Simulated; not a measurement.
# The cost of calculations on C2H8BNO

C2H8BNO has 13 atoms, and is taken here as neutral and with spin multiplicity 1. A run at the CCSD(T)/def2-TZVPP level (267 basis functions) finished in 85 s, on 8 threads of an Intel Xeon Platinum 8488C (Sapphire Rapids).

Neighbour distances include: B–O 1.37 Å, C–N 1.44 Å, B–N 1.41 Å, O–H 0.96 Å. The geometry need not be a minimum. Single points, computed with an electronic-structure code. Hardware for each run: 8 threads of an Intel Xeon Platinum 8488C (Sapphire Rapids).

| Method | Basis | Energy (hartree) | Correlation energy (hartree) | HOMO–LUMO gap (eV) | Wall time | Notes |
| --- | --- | --- | --- | --- | --- | --- |
| BLYP-D4 | def2-TZVPP (267 functions) | −235.95022 | – | – | 1.9 s |  |
| PBE-D4 | def2-TZVPP (267 functions) | −235.72778 | – | – | 1.6 s |  |
| B97M-V | def2-TZVPP (267 functions) | −236.00490 | – | – | 5.0 s |  |
| r²SCAN-D4 | def2-TZVPP (267 functions) | −235.89041 | – | – | 3.0 s |  |
| HF | STO-3G (33 functions) | −231.51184 | – | – | 0.15 s |  |
| B3LYP-D4 | def2-TZVPP (267 functions) | −236.05372 | – | – | 1.8 s |  |
| PBE0-D4 | def2-TZVPP (267 functions) | −235.75257 | – | 7.68 | 1.9 s |  |
| ωB97M-V | def2-TZVPP (267 functions) | −235.91928 | – | – | 4.4 s |  |
| B2PLYP | def2-TZVPP (267 functions) | −235.83148 | – | – | 3.7 s | 5 frozen orbitals |
| MP2 | def2-QZVPP (525 functions) | −235.54601 | −0.96956 | – | 16 s | 5 frozen orbitals |
| RPA@PBE | def2-TZVPP (267 functions) | −235.99540 | −1.48290 | – | 3.7 s | 5 frozen orbitals |
| CCSD(T) | def2-TZVPP (267 functions) | −235.54768 | −0.98282 | – | 85 s | 5 frozen orbitals |

On like hardware and at like settings, B2PLYP/def2-TZVPP took about 2.3 times as long as PBE-D4/def2-TZVPP, RPA@PBE/def2-TZVPP about 2.3 times and CCSD(T)/def2-TZVPP about 53 times. No ratio to PBE-D4/def2-TZVPP is drawn for MP2/def2-QZVPP, since the runs differ in settings.

The CCSD(T)/def2-TZVPP run was launched with `dft run in.yaml --threads 8 --pin off --events-out ev --progress --plain --max-ram 19148MiB`.

Each time is the wall time of a single run on a host shared with other jobs, which makes it rough. The program was a development build of December 2026, and later builds may differ in speed. Unless noted, its times include a search for a lower state from other starts. Results belong to these settings; their convergence is not shown here.
